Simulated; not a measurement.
# Timings for MgCd32S32: PBEsol and HSE06

The system is a supercell of composition MgCd32S32 with a charge of +2 per cell. A run at the HSE06 level (65 atoms, 1×1×1 shifted k mesh) took 33 s, on one NVIDIA GB200 GPU and 8 threads of an Arm Neoverse V2. Every run below took under a minute.

Cell: 65 atoms, edges of 11.649 Å, angles of 90°, 24.32 Å³ per atom. Single point with forces, populations and analysis of states, run with an electronic-structure code. Settings: plane waves to 420 eV with PAW; a 1×1×1 shifted k mesh; no spin polarisation; symmetry off. HSE06 took 33 s on one NVIDIA GB200 GPU and 8 threads of an Arm Neoverse V2. Result: gap 3.02 eV, largest force 0.132 eV/Å.

Starting cell: 65 atoms, edges of 11.649 Å, angles of 90°, 24.32 Å³ per atom. Its atoms' positions may differ from those above. Relaxation of the atoms, run with an electronic-structure code. Further output: populations. Settings: plane waves to 420 eV with PAW; a 1×1×1 shifted k mesh; no spin polarisation; symmetry off. PBEsol took 4.2 s on one NVIDIA GB200 GPU and 8 threads of an Arm Neoverse V2. Result: gap 1.93 eV.

The HSE06 run was launched with `dft run in.yaml --threads 8 --pin off --max-ram 118750MiB --runs-dir r --events-out ev --progress --plain --backend cuda --devices 0, --max-vram 170GiB`.

Each time is the wall time of a single run on a host shared with other jobs, which makes it rough. Other jobs may have used the GPU too. The times of the program are those of a development build of December 2026. Gaps lie between the cell's highest filled and lowest empty level on the k mesh. The results hold for the settings shown, and need not be converged.
